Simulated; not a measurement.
What PBEsol and r²SCAN cost for NaLi3S2

The system is a periodic cell of composition NaLi3S2. A run at the r²SCAN level (96 atoms, 1×1×1 shifted k mesh) took 14 s, on one NVIDIA H100 GPU and 4 threads of an AMD EPYC 7R13 (Zen 3). Every run below took under a minute.

Cell: 96 atoms, space group P1, edges of 11.819 Å, angles of 90°, 17.20 Å³ per atom. Single point with forces, populations and analysis of states, run with an electronic-structure code. Settings: plane waves to 500 eV with PAW; a 1×1×1 shifted k mesh; no spin polarisation; symmetry off. r²SCAN took 14 s on one NVIDIA H100 GPU and 4 threads of an AMD EPYC 7R13 (Zen 3). Result: gap 4.41 eV, largest force 0.067 eV/Å.

Starting cell: 96 atoms, space group P1, edges of 11.735 Å, angles of 90°, 16.84 Å³ per atom. Relaxation of the atoms and part of the cell, computed with an electronic-structure code. Further output: populations. Settings: plane waves to 420 eV with PAW; a 1×1×1 shifted k mesh; no spin polarisation; symmetry off. PBEsol took 24 s on one NVIDIA H100 GPU and 4 threads of an AMD EPYC 7R13 (Zen 3). Result: relaxed volume 17.20 Å³/atom, gap 3.80 eV.

The r²SCAN run was launched with:
    dft run in.yaml --threads 4 --pin off --max-ram 61750MiB --runs-dir r --events-out ev --progress --plain --backend cuda --devices 0, --max-vram 37GiB

Times are wall-clock times, each measured once on a host shared with other jobs, which makes it rough. Other jobs may have used the GPU too. The times of the program are those of a development build of December 2026. Gaps are read on the k mesh, which can miss the band edges. The results hold for the settings shown, and need not be converged.
